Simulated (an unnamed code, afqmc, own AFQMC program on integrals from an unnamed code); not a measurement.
# How long does CCSDT(Q) take for GaB2H?

GaB2H has 4 atoms, and is taken here as neutral and with spin multiplicity 1. A run at the CCSDT(Q)/cc-pVDZ level (60 basis functions) took 23 s in the unnamed code, on 1 thread of an AMD EPYC 9R45 (Zen 5).

No bond of normal length joins B, B, Ga and H, which come within 2.70 Å. The geometry need not be a minimum. Single points, computed with the unnamed code. Settings: cc-pVDZ (60 functions). Hardware for each run: 1 thread of an AMD EPYC 9R45 (Zen 5).

| Method | Energy (hartree) | Correlation energy (hartree) | Wall time | Notes |
| --- | --- | --- | --- | --- |
| PBE | −1974.30972 | – | 19 s | unrestricted |
| r²SCAN | −1974.62222 | – | 39 s | unrestricted |
| HF | −1972.77270 | – | 9.5 s | unrestricted |
| B3LYP | −1974.74319 | – | 16 s | unrestricted |
| PBE0 | −1974.34121 | – | 21 s | unrestricted |
| ωB97M-V | −1974.53348 | – | 20 s | unrestricted |
| B2PLYP | −1974.19060 | – | 15 s | 16 frozen orbitals; unrestricted |
| CCSDT(Q) | −1972.98847 | −0.26234 | 23 s | 16 frozen orbitals |

No ratio to PBE is drawn for the higher levels, because of different settings or searches for a lower state. ⟨S²⟩ of the unrestricted determinant reaches 1.83, against 0.00 for a pure spin state. The T1 diagnostic reaches 0.048, so coupled cluster is less dependable here than usual.

The geometry is the same as above. Single point, run with afqmc (an in-house AFQMC program). Settings: cc-pVDZ (60 functions); unrestricted; 10 correlated electrons; integrals made beforehand. AFQMC/CISD (phaseless, with the CISD trial state; statistical error 1.21 millihartree) result: energy −1972.98144 hartree.

The CCSDT(Q) run was launched with `dft run in.yaml --threads 1 --pin off --events-out ev --progress --plain --max-ram 1382MiB`.

Times are wall-clock times, each measured once on a shared host, where other jobs can slow it. The times of the unnamed code are those of a development build of December 2026. Unless noted, its times include a search for a lower state from other starts. Results belong to these settings; their convergence is not shown here.
